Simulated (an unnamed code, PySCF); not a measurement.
# Timings for C8H7B: r²SCAN, ωB97X-D and more

C8H7B (SMILES C#CC1=CBC=CC=C1) has 16 atoms, and is taken here as neutral and with spin multiplicity 1.

Neighbour distances: C–C 1.20 to 1.42 Å, B–C 1.52 to 1.53 Å, C–H 1.05 to 1.09 Å, B–H 1.18 Å. Single points, computed with the unnamed code. Each one ran with 4 threads of an Arm Neoverse V1.
- r²SCAN-D4 (def2-SVP, 161 functions; no search from other starts): 2.4 s; energy −333.36018 hartree
- HF (STO-3G, 52 functions): 0.26 s; energy −327.53411 hartree

No cost ratio is given, since the runs differ in settings.

Another geometry was used too. Neighbour distances: C–C 1.21 to 1.44 Å, B–C 1.53 Å, C–H 1.07 to 1.10 Å, B–H 1.21 Å. NMR calculation, computed with PySCF 2.14.0 (with in-house routines). Settings: pcSseg-1 (188 functions); density fitting; ωB97X-D. Result: mean C shielding 46.3 ppm, mean H shielding 24.26 ppm, HOMO–LUMO gap 8.34 eV.

The r²SCAN-D4/def2-SVP run was launched with `dft run input.yaml --threads 4 --pin off --max-ram 7830MiB --events-out events.jsonl --progress --plain --runs-dir runs`.

Each time is the wall time of a single run on a shared host, where other jobs can slow it. The times of the unnamed code are those of a development build of December 2026. Unless noted, its times include a search for a lower state from other starts. Results belong to these settings; their convergence is not shown here.
